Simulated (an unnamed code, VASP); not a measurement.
The cost of calculations on BeBr2

The system is a crystal of composition BeBr2. A run at the G₀W₀@PBE level (3 atoms, 4×4×4 k mesh) took 6.3 min in the unnamed code, on 2 threads of an Arm Neoverse V2.

Cell: 3 atoms, space group R3m, edges of 6.740 Å, angles of 29.5°, 21.89 Å³ per atom. Single points, run with the unnamed code. Settings: no spin polarisation.

Method      Basis        k mesh  Gap (eV)  Pressure (GPa)  Largest force (eV/Å)  Wall time  Hardware                    Notes
PBE         PAW, 420 eV  8×8×8   3.03      1.2             0.056                 3.4 s      2 threads, Arm Neoverse V1  also forces, stress and bands on a path
r²SCAN      PAW, 500 eV  6×6×6   3.51      0.8             0.038                 3.7 s      4 threads, Arm Neoverse N1  also forces and stress
HSE06       PAW, 420 eV  4×4×4   4.01      0.5             0.202                 17 s       4 threads, Arm Neoverse N1  also forces and stress
HSE06       PAW, 420 eV  6×6×6   4.01      0.1             0.206                 54 s       4 threads, Arm Neoverse V2  also forces, stress, bands on a path and fields on a grid
G₀W₀@HSE06  PAW, 420 eV  4×4×4   5.01      –               –                     3.0 min    2 threads, Arm Neoverse V2  246 empty bands; screening to 140 eV; contour deformation
G₀W₀@LDA    PAW, 420 eV  4×4×4   4.47      –               –                     95 s       2 threads, Arm Neoverse V2  246 empty bands; screening to 140 eV; contour deformation
G₀W₀@PBE    PAW, 420 eV  4×4×4   4.67      –               –                     6.3 min    2 threads, Arm Neoverse V2  453 empty bands; screening to 210 eV; contour deformation

No ratio to PBE is drawn for the higher levels, since the runs differ in hardware and settings. The 5.01 eV of G₀W₀@HSE06 is a quasiparticle gap; its starting point has 4.01 eV.

The cell is the same as above. Single points, computed with VASP 6.6.1. Settings: no spin polarisation.

Method    Basis                       k mesh  Gap (eV)  Pressure (GPa)  Largest force (eV/Å)  Hardware                                                Notes
PBE       PAW (Be, Br), 520 eV        8×8×8   3.03      1.2             0.053                 1 MPI rank, AMD EPYC 9R45 (Zen 5)                       also forces and stress
HSE06     PAW (Be, Br), 520 eV        4×4×4   4.02      0.5             0.207                 1 MPI rank, Intel Xeon Platinum 8559C (Emerald Rapids)  also forces and stress
G₀W₀@PBE  PAW (Be_GW, Br_GW), 500 eV  4×4×4   4.60      –               –                     1 MPI rank, Intel Xeon Platinum 8259CL (Cascade Lake)   254 bands; screening to 140 eV; PRECFOCK = Fast

The 4.60 eV of G₀W₀@PBE is a quasiparticle gap; its starting point has 3.01 eV.

Starting cell: 3 atoms, space group R3m, edges of 6.970 Å, angles of 28.3°, 22.36 Å³ per atom. Relaxation of cell and atoms, run with the unnamed code. Further output: fields on a grid. Settings: plane waves to 500 eV with PAW; an 8×8×8 k mesh; no spin polarisation. r²SCAN+rVV10 took 71 s on 2 threads of an Arm Neoverse V2. Result: relaxed volume 21.87 Å³/atom, gap 3.47 eV.

The G₀W₀@PBE (unnamed code) run was launched with:
    dft run input.yaml --threads 2 --pin off --max-ram 3686MiB --backend cpu --events-out ev --progress --plain --runs-dir out

Each time is the wall time of a single run on a host shared with other jobs, which makes it rough. The unnamed code was a development build of December 2026, and later builds may differ in speed. Gaps are read on the k mesh, which can miss the band edges. The results hold for the settings shown, and need not be converged.
